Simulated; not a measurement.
# How long does ωB97X take for CH4AlClF2Si?

CH4AlClF2Si has 10 atoms, and is taken here with a charge of +1 and with spin multiplicity 2. A run at the ωB97X/ANO-RCC-VTZP level (248 basis functions) took 32 s, on 4 threads of an Arm Neoverse V2.

Neighbour distances include: Al–Cl 2.07 Å, Al–F 1.64 Å, Si–C 1.89 Å, Al–C 1.96 Å. Single point, run with an electronic-structure code. Settings: ANO-RCC-VTZP (248 functions); unrestricted; density fitting. B97M-V took 50 s on 4 threads of an Arm Neoverse V2. Result: energy −1234.54846 hartree.

Another geometry was used too. Neighbour distances include: Al–Cl 2.15 Å, Al–F 1.64 Å, Si–C 1.87 Å, Al–C 1.98 Å. The geometry need not be a minimum. Single point with forces, computed with an electronic-structure code. Settings: ANO-RCC-VTZP (248 functions); unrestricted; density fitting. ωB97X took 32 s on 4 threads of an Arm Neoverse V2. Result: energy −1234.81907 hartree.

The ωB97X run was launched with `dft run in.yaml --threads 4 --pin off --events-out ev --progress --plain --max-ram 10444MiB`.

Each time is the wall time of a single run on a shared host, where other jobs can slow it. The times of the program are those of a development build of December 2026. Unless noted, its times include a search for a lower state from other starts. The results hold for the settings shown, and need not be converged.
